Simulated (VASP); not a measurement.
The cost of calculations on LiBe

The system is a crystal of composition LiBe. A run at the r²SCAN level (2 atoms, 16×16×16 k mesh) took 53 s in VASP, with 1 MPI rank on an Intel Xeon Platinum 8559C (Emerald Rapids). Every run below took under five minutes.

Cell: 2 atoms, space group Pm-3m, edges of 2.811 Å, angles of 90°, 11.11 Å³ per atom. Single points, run with VASP 6.6.1. Settings: no spin polarisation.

Method  Basis                    k mesh    Gap (eV)  Pressure (GPa)  Wall time  Hardware
LDA     PAW (Be, Li_sv), 750 eV  18×18×18  none      −2.9            28 s       1 MPI rank, Intel Xeon
PBE     PAW (Be, Li_sv), 750 eV  10×10×10  none      0.1             8.4 s      1 MPI rank, Intel Xeon
r²SCAN  PAW (Be, Li_sv), 520 eV  16×16×16  none      –               53 s       1 MPI rank, Intel Xeon Platinum 8559C (Emerald Rapids)

No ratio to PBE is drawn for r²SCAN, since the runs differ in hardware and settings. The time of r²SCAN includes a first step with PBE, which took 7.2 s.

The starting cell is the same as above. Relaxation of cell and atoms, computed with VASP 6.6.1. Settings: plane waves to 830 eV with PAW (Be, Li_sv); a 15×15×15 k mesh; no spin polarisation. r²SCAN took 3.2 min with 1 MPI rank on an Intel Xeon. Result: relaxed volume 11.35 Å³/atom, no gap.

The time of r²SCAN includes a first relaxation with PBE, which took 23 s.

Each step of the r²SCAN (single point) run was launched with:
    mpirun -np 1 vasp_std > vasp.out

Each time is the wall time of a single run on a shared host, where other jobs can slow it. The results hold for the settings shown, and need not be converged.
